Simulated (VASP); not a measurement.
PrBi2O4Br at 2 levels of theory: results, times and hardware

The system is a crystal of composition PrBi2O4Br. A run at the r²SCAN level (8 atoms, 5×5×2 k mesh) took 38 min in VASP, with 1 MPI rank on an AMD EPYC (Zen 5).

Cell: 8 atoms, space group P4/mmm, edges of 3.942, 3.942 and 9.324 Å, angles of 90°, 18.11 Å³ per atom. Single point with forces and stress, run with VASP 6.6.1. Settings: plane waves to 800 eV with PAW (Bi_d, Br, O, Pr); a 5×5×2 k mesh; no spin polarisation; symmetry off. r²SCAN took 38 min with 1 MPI rank on an AMD EPYC (Zen 5). Result: no gap, pressure 0.1 GPa, largest force 0.216 eV/Å.

The time of r²SCAN includes a first step with PBE, which took 9.0 min.

Another cell: 8 atoms, space group P4/mmm, edges of 3.938, 3.938 and 9.231 Å, angles of 90°, 17.89 Å³ per atom. Single point with forces, stress, populations and fields on a grid, run with VASP 6.6.1. Settings: plane waves to 600 eV with PAW (Bi_d, Br, O, Pr_3); a 7×7×3 k mesh; spin-polarised. PBE took 4.5 min with 1 MPI rank on an Intel Xeon Platinum 8488C (Sapphire Rapids). Result: gap 1.24 eV, pressure 4.5 GPa, largest force 0.380 eV/Å.

A busy host probably lengthened the run of PBE.

Each step of the r²SCAN run was launched with:
    mpirun -np 1 vasp_std > vasp.out

Each time is the wall time of a single run on a host shared with other jobs, which makes it rough. Gaps are read on the k mesh, which can miss the band edges. Some runs may not have reached the lowest state. Results belong to these settings; their convergence is not shown here.
